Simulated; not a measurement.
# C2H9AlOSi at 2 levels of theory: results, times and hardware

C2H9AlOSi (SMILES [CH3][AlH][CH](O)[SiH3]) has 14 atoms, and is taken here as neutral and with spin multiplicity 1. A geometry optimisation at the B3LYP-D4/STO-3G level (42 basis functions) needed 16 s, on 1 thread of an AMD EPYC 9R45 (Zen 5). Every run below took under five minutes.

Neighbour distances at the start include: Si–C 1.89 Å, Al–C 1.92 to 1.97 Å, C–O 1.38 Å, Si–H 1.45 to 1.53 Å. Geometry optimisations, run with an electronic-structure code. Settings: STO-3G (42 functions).

| Method | Energy (hartree) | Dipole (D) | Wall time | Hardware | Notes |
| --- | --- | --- | --- | --- | --- |
| B3LYP-D4 | −680.53051 | 1.25 | 16 s | 1 thread, AMD EPYC 9R45 (Zen 5) | no search from other starts |
| PBE0-D4 | −680.11618 | 1.27 | 2.6 min | 1 thread, AMD EPYC (Zen 3) | unrestricted |

No cost ratio is given, since the runs differ in hardware and settings.

The B3LYP-D4 run was launched with `dft run input.yaml --threads 1 --pin off --max-ram 2048MiB --backend cpu --events-out ev --progress --plain --runs-dir out`.

Times are wall-clock times, each measured once on a host shared with other jobs, which makes it rough. The times of the program are those of a development build of December 2026. Unless noted, its times include a search for a lower state from other starts. The results hold for the settings shown, and need not be converged.
